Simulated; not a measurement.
# The cost of calculations on AgPHF3

AgPHF3 has 6 atoms, and is taken here with a charge of +1 and with spin multiplicity 2. A run at the PBE0-D4/def2-TZVP level (176 basis functions) took 3.0 s, on 4 threads of an Arm Neoverse V2, building on an earlier run. Every run below took under ten seconds.

Neighbour distances: Ag–P 2.38 Å, P–F 1.58 Å, Ag–H 1.64 Å. Single points, computed with an electronic-structure code. Settings: def2-TZVP (176 functions); unrestricted; no search from other starts; core potential; started from an earlier run. Hardware for each run: 4 threads of an Arm Neoverse V2.
- PBE-D4: 2.0 s; energy −787.97663 hartree
- r²SCAN-D4: 4.6 s; energy −788.30245 hartree
- PBE0-D4: 3.0 s; energy −787.97631 hartree

No ratio to PBE-D4 is drawn for r²SCAN-D4 or PBE0-D4, because of a start from an earlier run.

The PBE0-D4 run was launched with `dft run in.yaml --threads 4 --pin off --events-out ev --progress --plain --max-ram 3916MiB`.

Times are wall-clock times, each measured once on a shared host, where other jobs can slow it. The times of the program are those of a development build of December 2026. The results hold for the settings shown, and need not be converged.
